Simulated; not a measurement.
What PBE and HSE06 cost for ScGa15As16

The system is a supercell of composition ScGa15As16. A run at the HSE06 level (32 atoms, 1×1×1 shifted k mesh) took 2.7 min, on 8 threads of an Arm Neoverse V1, building on an earlier run. Every run below took under five minutes.

Cell: 32 atoms, edges of 9.812 Å, angles of 109.5°, 22.72 Å³ per atom. Single points with forces, computed with an electronic-structure code. Settings: a 1×1×1 shifted k mesh; no spin polarisation. Hardware for each run: 8 threads of an Arm Neoverse V1.

Method  Basis                         Gap (eV)  Largest force (eV/Å)  Wall time  Notes
PBE     PAW (an earlier set), 550 eV  2.06      0.009                 15 s
r²SCAN  PAW (an earlier set), 500 eV  2.41      0.133                 17 s
HSE06   PAW (an earlier set), 420 eV  –         0.135                 2.7 min    started from an earlier run; also populations and analysis of states

No ratio to PBE is drawn for r²SCAN or HSE06, since the runs differ in settings. At one k point in this cell, the results of HSE06 may be off.

The HSE06 run was launched with:
    dft run input.yaml --threads 8 --pin off --max-ram 19783MiB --backend cpu --events-out ev --progress --plain --runs-dir out

Times are wall-clock times, each measured once on a host shared with other jobs, which makes it rough. The program was a development build of December 2026, and later builds may differ in speed. Gaps lie between the cell's highest filled and lowest empty level on the k mesh. The 1×1×1 mesh is coarse, and a denser one would cost more. Results belong to these settings; their convergence is not shown here.
